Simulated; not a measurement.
How long does PBE0 take for Mg3N2?

Mg3N2 has 5 atoms, and is taken here as neutral and with spin multiplicity 1. A run at the PBE0-D4/def2-TZVPD level (179 basis functions) needed 2.7 s, on 4 threads of an Arm Neoverse V1, building on an earlier run. Every run below took under ten seconds.

Neighbour distances: Mg–N 2.61 to 2.62 Å, N–N 1.17 Å. No bond of normal length joins Mg2N2 and Mg, which come within 2.76 Å. Single points, computed with an electronic-structure code. Settings: def2-TZVPD (179 functions); no search from other starts; started from an earlier run. Hardware for each run: 4 threads of an Arm Neoverse V1.

Method     Energy (hartree)  HOMO–LUMO gap (eV)  Wall time
PBE-D4     −709.27031        0.72                2.1 s
r²SCAN-D4  −709.58523        0.78                4.0 s
PBE0-D4    −709.30166        2.11                2.7 s

No ratio to PBE-D4 is drawn for r²SCAN-D4 or PBE0-D4, because of a start from an earlier run.

The PBE0-D4 run was launched with:
    dft run in.yaml --threads 4 --pin off --events-out ev --progress --plain --max-ram 3916MiB

Times are wall-clock times, each measured once on a shared host, where other jobs can slow it. The times of the program are those of a development build of December 2026. Results belong to these settings; their convergence is not shown here.
